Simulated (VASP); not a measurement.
# What PBE and HSE06 cost for MgLa2SnO6

The system is a crystal of composition MgLa2SnO6 with a charge of −2 per cell. A run at the HSE06 level (10 atoms, 2×2×2 k mesh) finished in 26 min in VASP, with 1 MPI rank on an Intel Xeon Platinum 8488C (Sapphire Rapids).

Cell: 10 atoms, space group R3, edges of 5.655 Å, angles of 60.6°, 12.95 Å³ per atom. Single points with forces and stress, computed with VASP 6.6.1. Settings: no spin polarisation.
- PBE (plane waves to 600 eV with PAW (La, Mg, O, Sn_d); 6×6×6 mesh): 10 min with 1 MPI rank on an AMD EPYC (Zen 5); no gap, largest force 4.256 eV/Å
- HSE06 (plane waves to 520 eV with PAW (La, Mg, O, Sn_d); 2×2×2 mesh; PRECFOCK = Fast; also fields on a grid): 26 min with 1 MPI rank on an Intel Xeon Platinum 8488C (Sapphire Rapids); no gap, largest force 4.004 eV/Å

No cost ratio is given, since the runs differ in hardware and settings. The forces show that the atoms are well away from equilibrium. The time of HSE06 includes a first step with PBE, which took 38 s.

Each step of the HSE06 run was launched with `mpirun -np 1 vasp_std > vasp.out`.

Times are wall-clock times, each measured once on a shared host, where other jobs can slow it. The 2×2×2 mesh is coarse, and a denser one would cost more. The results hold for the settings shown, and need not be converged.
